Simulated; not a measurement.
# CH4ClNSi: results and run times by method

CH4ClNSi (SMILES N=C([SiH3])Cl) has 8 atoms, and is taken here as neutral and with spin multiplicity 3, which need not be its ground state. A run at the B3LYP-D3(BJ)-ATM/aug-cc-pVDZ level (136 basis functions) took 34 s, on 2 threads of an Intel Xeon at 2.5 GHz. Every run below took under five minutes.

Neighbour distances include: C–Cl 1.79 Å, Si–C 1.89 Å, C–N 1.25 Å, Si–H 1.48 Å. Single points with forces, run with an electronic-structure code. Settings: unrestricted. Each one ran with 2 threads of an Intel Xeon at 2.5 GHz.

| Method | Basis | Energy (hartree) | Dipole (D) | Wall time | Notes |
| --- | --- | --- | --- | --- | --- |
| r²SCAN+rVV10 | aug-pcseg-2 (284 functions) | −844.66469 | 0.85 | 1.8 min |  |
| B3LYP-D3(BJ)-ATM | aug-cc-pVDZ (136 functions) | −844.83558 | 0.74 | 34 s | no search from other starts |

No cost ratio is given, since the runs differ in settings.

The B3LYP-D3(BJ)-ATM/aug-cc-pVDZ run was launched with `dft run in.yaml --threads 2 --pin off --events-out ev --progress --plain --max-ram 4352MiB`.

Each time is the wall time of a single run on a host shared with other jobs, which makes it rough. The program was a development build of December 2026, and later builds may differ in speed. Unless noted, its times include a search for a lower state from other starts. The results hold for the settings shown, and need not be converged.
